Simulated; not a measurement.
# Timings for Ti8O13: PBEsol and r²SCAN

The system is a periodic cell of composition Ti8O13. A relaxation of the atoms at the r²SCAN level (21 atoms, 6×6×6 k mesh) needed 2.1 min, on 4 threads of a virtual AMD Turin (Zen 5).

Starting cell: 21 atoms, space group R-3, edges of 6.461 Å, angles of 73.6°, 11.53 Å³ per atom. Relaxations of the atoms, computed with an electronic-structure code. Settings: a 6×6×6 k mesh; no spin polarisation. Hardware for each run: 4 threads of a virtual AMD Turin (Zen 5).

| Method | Basis | Gap (eV) | Wall time |
| --- | --- | --- | --- |
| PBEsol | PAW, 420 eV | 0.24 | 90 s |
| r²SCAN | PAW, 500 eV | 0.20 | 2.1 min |

No ratio is drawn from the two times, since the runs differ in settings.

The r²SCAN run was launched with `dft run input.yaml --threads 4 --pin off --max-ram 10240MiB --backend cpu --events-out ev --progress --plain --runs-dir out`.

Each time is the wall time of a single run on a shared host, where other jobs can slow it. The times of the program are those of a development build of December 2026. Gaps are read on the k mesh, which can miss the band edges. The results hold for the settings shown, and need not be converged.
